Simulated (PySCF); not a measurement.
# Timings for C2H10OSi2: PBE, B3LYP and more

C2H10OSi2 (SMILES C[SiH2]OC[SiH3]) has 15 atoms, and is taken here as neutral and with spin multiplicity 1. An NMR calculation at the B3LYP/pcSseg-1 level (149 basis functions) finished in 14 s in PySCF, on 1 thread of an Arm Neoverse V1.

Neighbour distances include: Si–O 1.67 Å, Si–C 1.86 to 1.90 Å, C–O 1.41 Å, Si–H 1.49 to 1.50 Å. NMR calculations, run with PySCF 2.14.0 (with in-house routines). Settings: pcSseg-1 (149 functions); density fitting. Each run used 1 thread of an Arm Neoverse V1.

| Method | Mean C shielding (ppm) | Mean H shielding (ppm) | HOMO–LUMO gap (eV) | Wall time |
| --- | --- | --- | --- | --- |
| KT2 | 157.5 | 28.14 | 6.24 | 20 s |
| PBE | 154.2 | 28.13 | 6.30 | 20 s |
| B3LYP | 154.1 | 28.46 | 8.27 | 14 s |
| CAM-B3LYP | 158.1 | 28.43 | 11.14 | 19 s |
| PBE0 | 160.0 | 28.30 | 8.71 | 14 s |

With matching settings and hardware, PBE0 took about 0.67 times as long as PBE. A ratio under one can come from fewer iterations or a quieter host. No ratio to PBE is drawn for B3LYP, because of possibly different loads on the hosts.

Times are wall-clock times, each measured once on a shared host, where other jobs can slow it. Results belong to these settings; their convergence is not shown here.
